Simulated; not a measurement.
What PBE and r²SCAN cost for KCo2As2

The system is a crystal of composition KCo2As2. A relaxation of cell and atoms at the r²SCAN level (5 atoms, 14×14×14 k mesh) took 4.1 min, on 2 threads of an Arm Neoverse V2. Every run below took under ten minutes.

Starting cell: 5 atoms, space group I4/mmm, edges of 7.315 Å, angles of 150.4°, 150.4° and 42.4°, 19.08 Å³ per atom. Relaxations of cell and atoms, computed with an electronic-structure code. Settings: no spin polarisation.

Method  Basis        k mesh    Relaxed volume (Å³/atom)  Gap (eV)  Wall time  Hardware                    Notes
PBE     PAW, 420 eV  14×14×14  19.70                     none      5.7 min    1 thread, Arm Neoverse V1
PBEsol  PAW, 420 eV  18×18×18  18.61                     none      8.9 min    2 threads, Arm Neoverse V2  also fields on a grid
r²SCAN  PAW, 500 eV  14×14×14  19.13                     none      4.1 min    2 threads, Arm Neoverse V2

No ratio to PBE is drawn for r²SCAN, since the runs differ in hardware and settings.

The r²SCAN run was launched with:
    dft run input.yaml --threads 2 --pin off --max-ram 5120MiB --backend cpu --events-out ev --progress --plain --runs-dir out

Times are wall-clock times, each measured once on a shared host, where other jobs can slow it. The program was a development build of December 2026, and later builds may differ in speed. The results hold for the settings shown, and need not be converged.
